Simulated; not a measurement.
# Timings for AlSiH2F2: HF and r²SCAN

AlSiH2F2 (SMILES F[Si-](F)[AlH2]) has 6 atoms, and is taken here with a charge of −1 and with spin multiplicity 1. A run at the r²SCAN-D4/def2-SVPD level (110 basis functions) took 0.86 s, on 2 threads of an Intel Xeon 6975P-C (Granite Rapids). Every run below took under ten seconds.

Neighbour distances: Al–Si 2.37 Å, Si–F 1.71 Å, Al–H 1.65 to 1.66 Å. Single points, run with an electronic-structure code. Hardware for each run: 2 threads of an Intel Xeon 6975P-C (Granite Rapids).
- r²SCAN-D4 (def2-SVPD, 110 functions; no search from other starts): 0.86 s; energy −732.46151 hartree, HOMO–LUMO gap 0.90 eV
- HF (STO-3G, 30 functions): 0.08 s; energy −721.65240 hartree

No cost ratio is given, since the runs differ in settings. The highest filled level lies above zero in at least one run, where the extra charge is then held only by the finite basis.

The r²SCAN-D4/def2-SVPD run was launched with `dft run input.yaml --threads 2 --pin off --max-ram 4350MiB --events-out events.jsonl --progress --plain --runs-dir runs`.

Each time is the wall time of a single run on a host shared with other jobs, which makes it rough. The times of the program are those of a development build of December 2026. Unless noted, its times include a search for a lower state from other starts. Results belong to these settings; their convergence is not shown here.
